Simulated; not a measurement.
# What PBE0 and CCSD(T) cost for CH3ClSiSn

CH3ClSiSn has 7 atoms, and is taken here as neutral and with spin multiplicity 1. A run at the CCSD(T)/def2-SVP level (91 basis functions) finished in 11 s, on 1 thread of an Arm Neoverse V1.

Neighbour distances include: Sn–Cl 2.68 Å, Sn–Si 2.84 Å, Sn–C 2.23 Å, Si–Cl 2.39 Å. Single points, computed with an electronic-structure code. Settings: core potential. Each one ran with 1 thread of an Arm Neoverse V1.

| Method | Basis | Energy (hartree) | Correlation energy (hartree) | HOMO–LUMO gap (eV) | Dipole (D) | Wall time | Notes |
| --- | --- | --- | --- | --- | --- | --- | --- |
| PBE0 | def2-TZVPD (209 functions) | −1003.65086 | – | 4.04 | 2.81 | 16 s | also forces |
| MP2 | def2-TZVPP (207 functions) | −1002.23283 | −0.79382 | – | – | 9.9 s | 15 frozen orbitals |
| CCSD(T) | def2-SVP (91 functions) | −1001.65439 | −0.52583 | – | – | 11 s | 15 frozen orbitals |

No ratio to PBE0/def2-TZVPD is drawn for MP2/def2-TZVPP or CCSD(T)/def2-SVP, since the runs differ in settings.

The CCSD(T)/def2-SVP run was launched with `dft run input.yaml --threads 1 --pin off --max-ram 2610MiB --events-out events.jsonl --progress --plain --runs-dir runs`.

Times are wall-clock times, each measured once on a host shared with other jobs, which makes it rough. The times of the program are those of a development build of December 2026. Unless noted, its times include a search for a lower state from other starts. Results belong to these settings; their convergence is not shown here.
